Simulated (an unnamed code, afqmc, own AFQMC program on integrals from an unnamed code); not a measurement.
C2H8ClNSi2: results and run times by method

C2H8ClNSi2 has 14 atoms, and is taken here as neutral and with spin multiplicity 1. A run at the CCSD(T)/def2-TZVPP level (331 basis functions) took 15 s in the unnamed code, on one NVIDIA H100 GPU and 1 thread of an AMD EPYC 7R13 (Zen 3).

Neighbour distances include: Si–Cl 2.09 Å, Si–N 1.72 to 1.75 Å, Si–C 1.87 Å, C–C 1.34 Å. Single points, computed with the unnamed code. Hardware for each run: one NVIDIA H100 GPU and 1 thread of an AMD EPYC 7R13 (Zen 3).

Method   Basis                       Energy (hartree)  Correlation energy (hartree)  Wall time  Notes
PBE      def2-TZVP (252 functions)   −1174.45762       –                             8.5 s      unrestricted
r²SCAN   def2-TZVP (252 functions)   −1174.96925       –                             12 s       unrestricted
HF       def2-SVP (136 functions)    −1171.87326       –                             10 s       unrestricted
B3LYP    def2-TZVP (252 functions)   −1175.19700       –                             5.5 s      unrestricted
PBE0     def2-TZVP (252 functions)   −1174.57094       –                             13 s       unrestricted
ωB97M-V  def2-TZVP (252 functions)   −1175.00399       –                             11 s       unrestricted
B2PLYP   def2-TZVP (252 functions)   −1174.63742       –                             7.0 s      18 frozen orbitals; unrestricted
MP2      def2-QZVPP (621 functions)  −1173.47459       −1.04113                      14 s       18 frozen orbitals
CCSD(T)  def2-TZVPP (331 functions)  −1173.47601       −1.07997                      15 s       18 frozen orbitals

No ratio to PBE/def2-TZVP is drawn for the higher levels, because of different settings or searches for a lower state. A busy host probably lengthened several of these runs.

The geometry is the same as above. Single point, run with afqmc (an in-house AFQMC program). Settings: def2-SVP (136 functions); 36 correlated electrons; integrals made beforehand; AFQMC/CISD (phaseless, with the CISD trial state; statistical error 0.54 millihartree). Result: energy −1172.73348 hartree.

The CCSD(T)/def2-TZVPP run was launched with:
    dft run in.yaml --threads 1 --pin off --events-out ev --progress --plain --max-ram 24576MiB --backend cuda --devices 0, --max-vram 18GiB

Each time is the wall time of a single run on a host shared with other jobs, which makes it rough. Other jobs may have used the GPU too. The times of the unnamed code are those of a development build of December 2026. Unless noted, its times include a search for a lower state from other starts. The results hold for the settings shown, and need not be converged.
